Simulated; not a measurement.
# C2H8AlGa: results and run times by method

C2H8AlGa (SMILES [CH3][Al]([CH3])[GaH2]) has 12 atoms, and is taken here as neutral and with spin multiplicity 1. A run at the CCSD(T)/def2-TZVPP level (264 basis functions) finished in 2.6 min, on 4 threads of an Arm Neoverse V2. Every run below took under five minutes.

Neighbour distances: Ga–Al 2.52 Å, Al–C 1.96 Å, Ga–H 1.59 Å, C–H 1.09 to 1.10 Å. Single points, run with an electronic-structure code. Each run used 4 threads of an Arm Neoverse V2.

| Method | Basis | Energy (hartree) | Correlation energy (hartree) | HOMO–LUMO gap (eV) | Dipole (D) | Wall time | Notes |
| --- | --- | --- | --- | --- | --- | --- | --- |
| BLYP-D4 | def2-TZVPP (264 functions) | −2248.37230 | – | 2.84 | – | 2.1 s |  |
| revPBE-D4 | def2-TZVPP (264 functions) | −2248.14270 | – | 2.96 | – | 2.0 s |  |
| B97M-V | def2-TZVPP (264 functions) | −2247.91859 | – | 3.19 | – | 8.5 s |  |
| r²SCAN-D4 | def2-TZVPP (264 functions) | −2248.24924 | – | 3.32 | 1.51 | 4.3 s | also forces |
| CAM-B3LYP-D4 | def2-TZVPP (264 functions) | −2248.41800 | – | 6.83 | – | 4.3 s |  |
| HSE06-D4 | def2-TZVPP (264 functions) | −2247.86111 | – | 3.92 | – | 4.4 s |  |
| PBE0-D4 | def2-TZVPP (264 functions) | −2247.87387 | – | 4.68 | – | 3.6 s |  |
| B2PLYP | def2-TZVPP (264 functions) | −2247.77217 | – | – | – | 6.5 s | 16 frozen orbitals |
| MP2 | def2-QZVPP (513 functions) | −2246.58519 | −0.94475 | – | – | 29 s | 16 frozen orbitals |
| RPA@PBE | def2-TZVPP (264 functions) | −2246.68223 | −1.15443 | – | – | 7.5 s | 16 frozen orbitals |
| CCSD(T) | def2-TZVPP (264 functions) | −2246.33046 | −0.74149 | – | – | 2.6 min | 16 frozen orbitals |

With matching settings and hardware, B2PLYP/def2-TZVPP took about 3.1 times as long as BLYP-D4/def2-TZVPP, RPA@PBE/def2-TZVPP about 3.6 times and CCSD(T)/def2-TZVPP about 75 times. No ratio to BLYP-D4/def2-TZVPP is drawn for r²SCAN-D4/def2-TZVPP or MP2/def2-QZVPP, since the runs differ in settings.

The CCSD(T)/def2-TZVPP run was launched with `dft run in.yaml --threads 4 --pin off --events-out ev --progress --plain --max-ram 10444MiB`.

Times are wall-clock times, each measured once on a host shared with other jobs, which makes it rough. The program was a development build of December 2026, and later builds may differ in speed. Unless noted, its times include a search for a lower state from other starts. The results hold for the settings shown, and need not be converged.
